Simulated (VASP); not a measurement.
# What PBE and r²SCAN cost for Ti2Si

The system is a crystal of composition Ti2Si. A run at the r²SCAN level (9 atoms, 6×6×8 k mesh) finished in 6.6 min in VASP, with 8 MPI ranks on an Intel Xeon Platinum 8259CL (Cascade Lake).

Cell: 9 atoms, space group P-62m, edges of 6.883, 6.883 and 3.466 Å, angles of 90°, 90° and 120°, 15.80 Å³ per atom. Single points with forces and stress, computed with VASP 6.6.1. Settings: plane waves to 520 eV with PAW (Si, Ti_sv); no spin polarisation.

| Method | k mesh | Gap (eV) | Pressure (GPa) | Largest force (eV/Å) | Wall time | Hardware |
| --- | --- | --- | --- | --- | --- | --- |
| PBE | 4×4×7 | none | 0.0 | 0.075 | 3.3 min | 1 MPI rank, Intel Xeon Platinum 8488C (Sapphire Rapids) |
| PBEsol | 6×6×8 | none | −4.2 | 0.020 | 2.1 min | 4 MPI ranks, Intel Xeon Platinum 8259CL (Cascade Lake) |
| r²SCAN | 6×6×8 | none | −1.0 | 0.045 | 6.6 min | 8 MPI ranks, Intel Xeon Platinum 8259CL (Cascade Lake) |

No ratio to PBE is drawn for r²SCAN, since the runs differ in hardware and settings.

The r²SCAN run was launched with `mpirun -np 8 vasp_std > vasp.out`.

Times are wall-clock times, each measured once on a host shared with other jobs, which makes it rough. Results belong to these settings; their convergence is not shown here.
